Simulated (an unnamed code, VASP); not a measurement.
How long does r²SCAN take for PtAg2N2?

The system is a crystal of composition PtAg2N2. A relaxation of cell and atoms at the r²SCAN+rVV10 level (10 atoms, 6×6×4 k mesh) finished in 2.4 min in the unnamed code, on 4 threads of an Arm Neoverse V1.

Starting cell: 10 atoms, space group Cmcm, edges of 5.766, 5.766 and 6.196 Å, angles of 90°, 90° and 135.2°, 14.52 Å³ per atom. Relaxation of cell and atoms, computed with the unnamed code. Settings: plane waves to 500 eV with PAW; a 6×6×4 k mesh; no spin polarisation. r²SCAN+rVV10 took 2.4 min on 4 threads of an Arm Neoverse V1. Result: relaxed volume 14.74 Å³/atom, no gap.

The cell is the same as at the start above. Single point with forces, stress and fields on a grid, computed with VASP 6.6.1. Settings: plane waves to 600 eV with PAW (Ag, N, Pt); a 4×4×6 k mesh; no spin polarisation; PBEsol. Result: no gap, pressure 0.1 GPa, largest force 0.256 eV/Å.

The r²SCAN+rVV10 run was launched with:
    dft run input.yaml --threads 4 --pin off --max-ram 4608MiB --backend cpu --events-out ev --progress --plain --runs-dir out

Times are wall-clock times, each measured once on a host shared with other jobs, which makes it rough. The unnamed code was a development build of December 2026, and later builds may differ in speed. The results hold for the settings shown, and need not be converged.
